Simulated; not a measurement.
# The cost of calculations on CH8OSi

CH8OSi has 11 atoms, and is taken here as neutral and with spin multiplicity 1. A geometry optimisation at the PBE0-D4/def2-SVP level (86 basis functions) took 29 s, on 2 threads of an Arm Neoverse V2. Every run below took under a minute.

Neighbour distances at the start include: Si–O 1.68 Å, Si–C 1.87 Å, Si–H 1.49 to 1.50 Å, O–H 0.96 Å. No bond of normal length joins CH6OSi and H2, which come within 2.21 Å. Geometry optimisation, computed with an electronic-structure code. Settings: def2-SVP (86 functions). PBE0-D4 took 29 s on 2 threads of an Arm Neoverse V2. Result: energy −407.20867 hartree, dipole 1.81 D.

Neighbour distances at the start include: Si–O 1.74 Å, Si–C 1.89 Å, Si–H 1.50 to 1.51 Å, O–H 0.97 Å. No bond of normal length joins CH6OSi and H2, which come within 2.27 Å. Geometry optimisation, computed with an electronic-structure code. Settings: def2-SVP (86 functions). revPBE took 20 s on 2 threads of an Intel Xeon Platinum 8488C (Sapphire Rapids). Result: energy −407.36538 hartree, dipole 0.77 D.

The PBE0-D4 run was launched with `dft run input.yaml --threads 2 --pin off --max-ram 3072MiB --backend cpu --events-out ev --progress --plain --runs-dir out`.

Each time is the wall time of a single run on a shared host, where other jobs can slow it. The program was a development build of December 2026, and later builds may differ in speed. Unless noted, its times include a search for a lower state from other starts. Results belong to these settings; their convergence is not shown here.
